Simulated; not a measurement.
# C5H12Si at 5 levels of theory: results, times and hardware

C5H12Si (SMILES [SiH3]C1CCCC1) has 18 atoms, and is taken here as neutral and with spin multiplicity 1. A geometry optimisation at the B3LYP-D4/def2-TZVP level (264 basis functions) finished in 59 s, on 4 threads of an Arm Neoverse V2. Every run below took under a minute.

Neighbour distances at the start: Si–C 1.90 Å, C–C 1.54 to 1.56 Å, Si–H 1.51 Å, C–H 1.11 to 1.12 Å. Geometry optimisations, run with an electronic-structure code. Hardware for each run: 4 threads of an Arm Neoverse V2.

| Method | Basis | Energy (hartree) | Dipole (D) | Wall time |
| --- | --- | --- | --- | --- |
| PBE-D4 | def2-SVP (148 functions) | −486.58708 | 0.98 | 7.6 s |
| r²SCAN-D4 | def2-TZVP (264 functions) | −487.17074 | 1.06 | 45 s |
| HF | 6-31G* (118 functions) | −485.23724 | 0.90 | 7.2 s |
| B3LYP-D4 | def2-TZVP (264 functions) | −487.37581 | 1.00 | 59 s |
| PBE0-D4 | def2-TZVP (264 functions) | −486.96752 | 1.04 | 52 s |

No ratio to PBE-D4/def2-SVP is drawn for r²SCAN-D4/def2-TZVP, B3LYP-D4/def2-TZVP or PBE0-D4/def2-TZVP, since the runs differ in settings.

The B3LYP-D4/def2-TZVP run was launched with `dft run input.yaml --threads 4 --pin off --max-ram 10240MiB --backend cpu --events-out ev --progress --plain --runs-dir out`.

Times are wall-clock times, each measured once on a host shared with other jobs, which makes it rough. The times of the program are those of a development build of December 2026. Unless noted, its times include a search for a lower state from other starts. The results hold for the settings shown, and need not be converged.
